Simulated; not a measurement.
# What HF and r²SCAN cost for C2H3FGeLi2

C2H3FGeLi2 has 9 atoms, and is taken here as neutral and with spin multiplicity 1. A run at the r²SCAN-D4/def2-SVP level (107 basis functions) took 2.9 s, on 2 threads of an Intel Xeon at 2.7 GHz. Every run below took under ten seconds.

Neighbour distances include: Ge–F 2.09 Å, Ge–C 1.99 Å, Li–Ge 2.77 Å, C–C 1.21 Å. Single points, computed with an electronic-structure code. Each run used 2 threads of an Intel Xeon at 2.7 GHz.

| Method | Basis | Energy (hartree) | Wall time | Notes |
| --- | --- | --- | --- | --- |
| r²SCAN-D4 | def2-SVP (107 functions) | −2269.34426 | 2.9 s | no search from other starts |
| HF | STO-3G (46 functions) | −2240.94135 | 0.45 s |  |

No cost ratio is given, since the runs differ in settings.

The r²SCAN-D4/def2-SVP run was launched with `dft run input.yaml --threads 2 --pin off --max-ram 4350MiB --events-out events.jsonl --progress --plain --runs-dir runs`.

Each time is the wall time of a single run on a shared host, where other jobs can slow it. The times of the program are those of a development build of December 2026. Unless noted, its times include a search for a lower state from other starts. The results hold for the settings shown, and need not be converged.
